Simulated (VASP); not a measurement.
# What PBE and r²SCAN cost for SrGeSi

The system is a crystal of composition SrGeSi. A run at the r²SCAN level (3 atoms, 9×9×8 k mesh) took 5.5 min in VASP, with 1 MPI rank on an Intel Xeon Platinum 8481C (Sapphire Rapids).

Cell: 3 atoms, space group P-6m2, edges of 4.334, 4.334 and 4.532 Å, angles of 90°, 90° and 120°, 24.57 Å³ per atom. Single points with forces and stress, computed with VASP 6.6.1. Settings: no spin polarisation.

| Method | Basis | k mesh | Gap (eV) | Pressure (GPa) | Wall time | Hardware |
| --- | --- | --- | --- | --- | --- | --- |
| PBE | PAW (Ge_d, Si, Sr_sv), 520 eV | 7×7×6 | none | 0.1 | 37 s | 1 MPI rank, Intel Xeon Platinum 8259CL (Cascade Lake) |
| r²SCAN | PAW (Ge_d, Si, Sr_sv), 550 eV | 9×9×8 | none | −0.8 | 5.5 min | 1 MPI rank, Intel Xeon Platinum 8481C (Sapphire Rapids) |

No cost ratio is given, since the runs differ in hardware and settings. The time of r²SCAN includes a first step with PBE, which took 81 s.

Each step of the r²SCAN run was launched with `mpirun -np 1 vasp_std > vasp.out`.

Each time is the wall time of a single run on a host shared with other jobs, which makes it rough. The results hold for the settings shown, and need not be converged.
